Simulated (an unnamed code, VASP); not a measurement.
# What PBE and r²SCAN cost for W4Ag4C3

The system is an interface cell of composition W4Ag4C3. A run at the r²SCAN+rVV10 level (11 atoms, 10×10×1 k mesh) took 63 min in VASP, with 1 MPI rank on an Intel Xeon.

Cell: 11 atoms, edges of 2.920, 2.920 and 30.648 Å, angles of 90°, 90° and 120°. Single point with forces and fields on a grid, computed with the unnamed code. Settings: plane waves to 420 eV with PAW (an earlier set); a 21×21×1 k mesh; no spin polarisation; PBE. Result: no gap, largest force 0.026 eV/Å.

Another structure of this composition: 11 atoms, edges of 2.906, 2.906 and 29.982 Å, angles of 90°, 90° and 120°. Single point with forces, stress and fields on a grid, computed with VASP 6.6.1. Settings: plane waves to 580 eV with PAW (Ag, C, W_sv); a 10×10×1 k mesh; no spin polarisation. r²SCAN+rVV10 took 63 min with 1 MPI rank on an Intel Xeon. Result: no gap, largest force 0.044 eV/Å.

The time of r²SCAN+rVV10 includes a first step with PBE, which took 34 min.

Each step of the r²SCAN+rVV10 run was launched with `mpirun -np 1 vasp_std > vasp.out`.

Times are wall-clock times, each measured once on a host shared with other jobs, which makes it rough. The unnamed code was a development build of December 2026. Results belong to these settings; their convergence is not shown here.
